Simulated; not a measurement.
# Cu2Al3 at 4 levels of theory: results, times and hardware

Cu2Al3 has 5 atoms, and is taken here with a charge of +1 and with spin multiplicity 1. A run at the PBE0-D4/def2-TZVP level (201 basis functions) took 4.6 s, on 4 threads of an Arm Neoverse V2. Every run below took under ten seconds.

Neighbour distances: Cu–Cu 2.39 Å, Cu–Al 2.48 to 2.57 Å, Al–Al 2.63 Å. Single points, run with an electronic-structure code. Each run used 4 threads of an Arm Neoverse V2.

| Method | Basis | Energy (hartree) | HOMO–LUMO gap (eV) | Wall time | Notes |
| --- | --- | --- | --- | --- | --- |
| PBE-D4 | def2-TZVP (201 functions) | −4007.31265 | 1.11 | 2.7 s | no search from other starts; started from an earlier run |
| r²SCAN-D4 | def2-TZVP (201 functions) | −4008.06386 | 1.23 | 6.0 s | no search from other starts; started from an earlier run |
| B3LYP | def2-SVPD (140 functions) | −4007.57422 | – | 3.2 s | also forces |
| PBE0-D4 | def2-TZVP (201 functions) | −4007.33257 | 2.41 | 4.6 s | no search from other starts |

No ratio to PBE-D4/def2-TZVP is drawn for r²SCAN-D4/def2-TZVP, B3LYP/def2-SVPD or PBE0-D4/def2-TZVP, because of different settings or a start from an earlier run.

The PBE0-D4/def2-TZVP run was launched with `dft run in.yaml --threads 4 --pin off --events-out ev --progress --plain --max-ram 4787MiB`.

Times are wall-clock times, each measured once on a shared host, where other jobs can slow it. The program was a development build of December 2026, and later builds may differ in speed. Unless noted, its times include a search for a lower state from other starts. Results belong to these settings; their convergence is not shown here.
